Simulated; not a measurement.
CCl4: results and run times by method

CCl4 (SMILES Cl[Cl+][C-](Cl)Cl) has 5 atoms, and is taken here as neutral and with spin multiplicity 1. A run at the r²SCAN-D4/def2-SVP level (86 basis functions) took 6.3 s, on 1 thread of an AMD EPYC (Zen 3). Every run below took under ten seconds.

Neighbour distances: Cl–Cl 2.36 Å, C–Cl 1.64 to 1.71 Å. Single points, computed with an electronic-structure code. Each run used 1 thread of an AMD EPYC (Zen 3).

Method     Basis                    Energy (hartree)  Wall time  Notes
r²SCAN-D4  def2-SVP (86 functions)  −1878.05523       6.3 s      no search from other starts
HF         STO-3G (41 functions)    −1855.46962       2.7 s

No ratio is drawn from the two times, since the runs differ in settings. A busy host probably lengthened the run of HF/STO-3G.

The r²SCAN-D4/def2-SVP run was launched with:
    dft run input.yaml --threads 1 --pin off --max-ram 2610MiB --events-out events.jsonl --progress --plain --runs-dir runs

Each time is the wall time of a single run on a shared host, where other jobs can slow it. The program was a development build of December 2026, and later builds may differ in speed. Unless noted, its times include a search for a lower state from other starts. The results hold for the settings shown, and need not be converged.
